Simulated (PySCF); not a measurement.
# SbH2Br: results and run times by method

SbH2Br (SMILES [Br][SbH2]) has 4 atoms, and is taken here as neutral and with spin multiplicity 3, which need not be its ground state. A run at the CCSDT/STO-6G level (47 basis functions) needed 9.3 s in PySCF, on 1 thread of an Arm Neoverse V1. Every run below took under a minute.

Neighbour distances: Sb–Br 2.50 Å, Sb–H 1.71 Å. Single points, run with PySCF 2.14.0. Settings: STO-6G (47 functions); unrestricted. Each one ran with 1 thread of an Arm Neoverse V1.

| Method | Energy (hartree) | Correlation energy (hartree) | Dipole (D) | Wall time | Notes |
| --- | --- | --- | --- | --- | --- |
| PBE | −8846.97392 | – | 1.06 | 17 s |  |
| SVWN5 | −8838.18013 | – | 1.09 | 10 s |  |
| r²SCAN | −8848.28623 | – | 1.41 | 25 s |  |
| B3LYP | −8847.97879 | – | 1.22 | 17 s |  |
| M06-2X | −8848.20567 | – | 1.69 | 26 s |  |
| PBE0 | −8847.47076 | – | 1.46 | 15 s |  |
| B2PLYP | −8847.09390 | – | – | 17 s | 27 frozen orbitals |
| MP2 | −8844.36723 | −0.03022 | – | 4.5 s | 27 frozen orbitals |
| CISD | −8844.38497 | −0.04797 | – | 4.8 s | 27 frozen orbitals |
| CCSD(T) | −8844.38737 | −0.05036 | – | 4.8 s | 27 frozen orbitals |
| CCSDT | −8844.38780 | −0.05080 | – | 9.3 s | 27 frozen orbitals |

At the same numerical settings on the same kind of machine, CISD took about 0.28 times as long as PBE, CCSD(T) about 0.28 times and CCSDT about 0.54 times. A ratio under one can come from fewer iterations or a quieter host. CCSDT lies 0.43 millihartree below CCSD(T).

The CCSDT run was launched with `OMP_NUM_THREADS=1 python run.py`.

Times are wall-clock times, each measured once on a host shared with other jobs, which makes it rough. The results hold for the settings shown, and need not be converged.
